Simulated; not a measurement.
Timings for C4H8CuN2O4: PBE, PBE0 and more

C4H8CuN2O4 has 19 atoms, and is taken here with a charge of −1 and with spin multiplicity 3, which need not be its ground state. A run at the PBE0-D4/def2-TZVP level (403 basis functions) finished in 4.7 s, on one NVIDIA H100 GPU and 2 threads of an AMD EPYC 7R13 (Zen 3). Every run below took under ten seconds.

Neighbour distances include: Cu–O 1.89 Å, Cu–N 2.07 Å, C–O 1.21 to 1.31 Å, C–N 1.47 Å. Single points, computed with an electronic-structure code. Settings: def2-TZVP (403 functions); unrestricted; no search from other starts; density fitting. Hardware for each run: one NVIDIA H100 GPU and 2 threads of an AMD EPYC 7R13 (Zen 3).

Method     Energy (hartree)  Wall time  Notes
PBE-D4     −2207.62520       3.0 s      started from an earlier run
revPBE-D4  −2208.26314       3.7 s      started from an earlier run
PBE0-D4    −2207.61120       4.7 s

No ratio to PBE-D4 is drawn for PBE0-D4, since the runs differ in settings. The highest filled level lies above zero in at least one run, where the extra charge is then held only by the finite basis.

The PBE0-D4 run was launched with:
    dft run in.yaml --threads 2 --pin off --events-out ev --progress --plain --max-ram 22528MiB --backend cuda --devices 0, --max-vram 18GiB

Each time is the wall time of a single run on a host shared with other jobs, which makes it rough. Other jobs may have used the GPU too. The times of the program are those of a development build of December 2026. Results belong to these settings; their convergence is not shown here.
